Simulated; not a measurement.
# How long does r²SCAN take for C2H6GaNO3?

C2H6GaNO3 has 13 atoms, and is taken here as neutral and with spin multiplicity 1. A run at the r²SCAN-D4/def2-SVP level (146 basis functions) needed 1.9 s, on 2 threads of an Intel Xeon 6975P-C (Granite Rapids). Every run below took under ten seconds.

Neighbour distances include: Ga–O 1.75 to 1.77 Å, Ga–C 2.06 Å, C–O 1.41 Å, C–N 1.25 Å. Single points, computed with an electronic-structure code. Each one ran with 2 threads of an Intel Xeon 6975P-C (Granite Rapids).

| Method | Basis | Energy (hartree) | HOMO–LUMO gap (eV) | Wall time | Notes |
| --- | --- | --- | --- | --- | --- |
| r²SCAN-D4 | def2-SVP (146 functions) | −2284.41508 | 4.09 | 1.9 s | no search from other starts |
| HF | STO-3G (54 functions) | −2254.42365 | – | 0.30 s |  |

No ratio is drawn from the two times, since the runs differ in settings.

The r²SCAN-D4/def2-SVP run was launched with `dft run input.yaml --threads 2 --pin off --max-ram 6090MiB --events-out events.jsonl --progress --plain --runs-dir runs`.

Each time is the wall time of a single run on a host shared with other jobs, which makes it rough. The program was a development build of December 2026, and later builds may differ in speed. Unless noted, its times include a search for a lower state from other starts. The results hold for the settings shown, and need not be converged.
